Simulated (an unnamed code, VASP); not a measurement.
# MgGeAs2 at 5 levels of theory: results, times and hardware

The system is a crystal of composition MgGeAs2. A run at the HSE06 level (4 atoms, 6×6×4 k mesh) took 7.0 min in the unnamed code, on 2 threads of an AMD EPYC (Zen 3).

Cell: 4 atoms, space group P3m1, edges of 4.127, 4.127 and 6.842 Å, angles of 90°, 90° and 120°, 25.23 Å³ per atom. Single points with forces and stress, computed with the unnamed code. Settings: a 6×6×4 k mesh; no spin polarisation.

| Method | Basis | Gap (eV) | Pressure (GPa) | Largest force (eV/Å) | Wall time | Hardware | Notes |
| --- | --- | --- | --- | --- | --- | --- | --- |
| PBE | PAW, 420 eV | none | 1.9 | 0.247 | 2.9 s | 4 threads, Arm Neoverse N1 |  |
| r²SCAN | PAW, 500 eV | none | 0.0 | 0.004 | 10 s | 2 threads, Arm Neoverse V1 |  |
| HSE06 | PAW, 420 eV | none | 0.1 | 0.114 | 7.0 min | 2 threads, AMD EPYC (Zen 3) | also bands on a path |
| PBE0 | PAW, 420 eV | none | 0.0 | 0.114 | 4.6 min | 2 threads, AMD EPYC (Zen 3) |  |

No ratio to PBE is drawn for r²SCAN, HSE06 or PBE0, since the runs differ in hardware or settings.

Starting cell: 4 atoms, space group P3m1, edges of 4.181, 4.181 and 6.897 Å, angles of 90°, 90° and 120°, 26.11 Å³ per atom. Relaxations of cell and atoms, run with VASP 6.6.1. Settings: a 6×6×4 k mesh; no spin polarisation.

| Method | Basis | Relaxed volume (Å³/atom) | Gap (eV) |
| --- | --- | --- | --- |
| PBEsol | PAW (As, Ge_d, Mg), 600 eV | 25.13 | none |
| r²SCAN | PAW (As, Ge_d, Mg), 660 eV | 25.20 | none |

r²SCAN includes a first relaxation with PBE.

Starting cell: 4 atoms, space group P3m1, edges of 4.127, 4.127 and 6.842 Å, angles of 90°, 90° and 120°, 25.23 Å³ per atom. Relaxation of cell and atoms, computed with the unnamed code. Settings: plane waves to 420 eV with PAW; a 6×6×2 k mesh; no spin polarisation. HSE06 took 7.8 min on 2 threads of an AMD EPYC (Zen 3). Result: relaxed volume 25.27 Å³/atom, no gap.

The HSE06 (single point) run was launched with `dft run input.yaml --threads 2 --pin off --max-ram 2211MiB --backend cpu --events-out ev --progress --plain --runs-dir out`.

Each time is the wall time of a single run on a shared host, where other jobs can slow it. The unnamed code was a development build of December 2026, and later builds may differ in speed. The 6×6×2 mesh is coarse, and a denser one would cost more. The results hold for the settings shown, and need not be converged.
